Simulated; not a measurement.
# Timings for CH4BNS: PBE, CCSD(T) and more

CH4BNS has 8 atoms, and is taken here as neutral and with spin multiplicity 1. A run at the CCSD(T)/def2-TZVPP level (191 basis functions) finished in 46 s, on 2 threads of an Arm Neoverse V2. Every run below took under a minute.

Neighbour distances include: N–S 1.71 Å, C–S 1.55 Å, B–C 1.43 Å, N–H 1.01 Å. Single points, run with an electronic-structure code. Settings: def2-TZVPP (191 functions). Each run used 2 threads of an Arm Neoverse V2.
- PBE-D4: 1.7 s; energy −517.96684 hartree
- r²SCAN-D4: 3.5 s; energy −518.19139 hartree
- B3LYP-D4: 2.2 s; energy −518.32378 hartree
- PBE0-D4: 2.2 s; energy −518.00226 hartree, HOMO–LUMO gap 5.26 eV
- ωB97M-V: 7.5 s; energy −518.20974 hartree
- CCSD(T) (8 frozen orbitals): 46 s; energy −517.54333 hartree, correlation energy −0.71122 hartree

With matching settings and hardware, r²SCAN-D4 took about 2.1 times as long as PBE-D4, ωB97M-V about 4.4 times and CCSD(T) about 27 times.

The CCSD(T) run was launched with `dft run in.yaml --threads 2 --pin off --events-out ev --progress --plain --max-ram 4352MiB`.

Times are wall-clock times, each measured once on a shared host, where other jobs can slow it. The times of the program are those of a development build of December 2026. Unless noted, its times include a search for a lower state from other starts. The results hold for the settings shown, and need not be converged.
